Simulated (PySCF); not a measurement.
# What ωB97X and PBE0 cost for C5H8NO2

C5H8NO2 (SMILES CCOC([O-])CC#N) has 16 atoms, and is taken here with a charge of −1 and with spin multiplicity 1. An NMR calculation at the PBE0/pcSseg-1 level (176 basis functions) needed 17 s in PySCF, on 1 thread of an Arm Neoverse V2.

Neighbour distances: C–O 1.28 to 1.49 Å, C–N 1.16 Å, C–C 1.45 to 1.58 Å, C–H 1.10 to 1.14 Å. NMR calculation, run with PySCF 2.14.0 (with in-house routines). Settings: pcSseg-1 (176 functions); density fitting. PBE0 took 17 s on 1 thread of an Arm Neoverse V2. Result: mean C shielding 114.4 ppm, mean H shielding 28.85 ppm, HOMO–LUMO gap 5.95 eV.

The geometry is the same as above. Single point, run with PySCF 2.14.0 (with in-house routines). Settings: ma-def2-SVP (184 functions); density fitting. ωB97X-D3(BJ) took 9.6 s on 1 thread of an Arm Neoverse V2. Result: energy −400.42097 hartree, HOMO–LUMO gap 8.19 eV.

Each time is the wall time of a single run on a shared host, where other jobs can slow it. Results belong to these settings; their convergence is not shown here.
